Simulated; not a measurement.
CH2B2F2 at 11 levels of theory: results, times and hardware

CH2B2F2 (SMILES FB1CB1F) has 7 atoms, and is taken here as neutral and with spin multiplicity 1. A run at the CCSD(T)/def2-TZVPP level (183 basis functions) finished in 1.8 min, on 2 threads of an Arm Neoverse N1. Every run below took under five minutes.

Neighbour distances: B–F 1.31 to 1.32 Å, B–C 1.51 to 1.61 Å, B–B 1.59 Å, C–H 1.09 to 1.11 Å. Single points, computed with an electronic-structure code. Each run used 2 threads of an Arm Neoverse N1.

Method        Basis                       Energy (hartree)  Correlation energy (hartree)  HOMO–LUMO gap (eV)  Dipole (D)  Wall time  Notes
LDA           def2-TZVPP (183 functions)  −286.66295        –                             3.30                –           1.9 s
revPBE-D4     def2-TZVPP (183 functions)  −288.76518        –                             3.46                –           3.1 s
B97M-V        def2-TZVPP (183 functions)  −288.80400        –                             4.01                –           12 s
r²SCAN-D4     def2-TZVPP (183 functions)  −288.70887        –                             3.92                1.71        7.5 s      also forces
CAM-B3LYP-D4  def2-TZVPP (183 functions)  −288.74797        –                             8.31                –           5.0 s
HSE06-D4      def2-TZVPP (183 functions)  −288.52669        –                             4.92                –           4.5 s
PBE0-D4       def2-TZVPP (183 functions)  −288.54055        –                             5.71                –           4.3 s
B2PLYP        def2-TZVPP (183 functions)  −288.65480        –                             –                   –           8.0 s      5 frozen orbitals
MP2           def2-QZVPP (345 functions)  −288.35391        −0.91735                      –                   –           27 s       5 frozen orbitals
RPA@PBE       def2-TZVPP (183 functions)  −288.69046        −1.32105                      –                   –           8.5 s      5 frozen orbitals
CCSD(T)       def2-TZVPP (183 functions)  −288.31989        −0.89614                      –                   –           1.8 min    5 frozen orbitals

With matching settings and hardware, B2PLYP/def2-TZVPP took about 4.2 times as long as LDA/def2-TZVPP, RPA@PBE/def2-TZVPP about 4.5 times and CCSD(T)/def2-TZVPP about 58 times. No ratio to LDA/def2-TZVPP is drawn for r²SCAN-D4/def2-TZVPP or MP2/def2-QZVPP, since the runs differ in settings.

The CCSD(T)/def2-TZVPP run was launched with:
    dft run in.yaml --threads 2 --pin off --events-out ev --progress --plain --max-ram 4352MiB

Times are wall-clock times, each measured once on a host shared with other jobs, which makes it rough. The times of the program are those of a development build of December 2026. Unless noted, its times include a search for a lower state from other starts. The results hold for the settings shown, and need not be converged.
